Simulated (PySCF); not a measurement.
# C7H13F: results and run times by method

C7H13F (SMILES CC(C)(C)C1CC1F) has 21 atoms, and is taken here as neutral and with spin multiplicity 1. An NMR calculation at the PBE0/pcSseg-1 level (201 basis functions) needed 33 s in PySCF, on 1 thread of an Arm Neoverse V2.

Neighbour distances: C–F 1.37 Å, C–C 1.49 to 1.53 Å, C–H 1.08 to 1.09 Å. NMR calculation with field gradients, computed with PySCF 2.14.0 (with in-house routines). Settings: pcSseg-1 (201 functions); density fitting. PBE0 took 33 s on 1 thread of an Arm Neoverse V2. Result: mean C shielding 153.0 ppm, mean H shielding 30.56 ppm, HOMO–LUMO gap 9.18 eV.

Another geometry was used too. Neighbour distances: C–F 1.36 Å, C–C 1.48 to 1.53 Å, C–H 1.09 to 1.10 Å. TDDFT calculation with polarisability, computed with PySCF 2.14.0 (with in-house routines). Settings: def2-SVPD (267 functions); density fitting; continuum solvent, cyclohexane. ωB97X-D (6 singlets) took 85 s on 1 thread of an Arm Neoverse V1. Result: lowest singlet excitation 8.14 eV, HOMO–LUMO gap 12.17 eV.

Times are wall-clock times, each measured once on a host shared with other jobs, which makes it rough. Results belong to these settings; their convergence is not shown here.
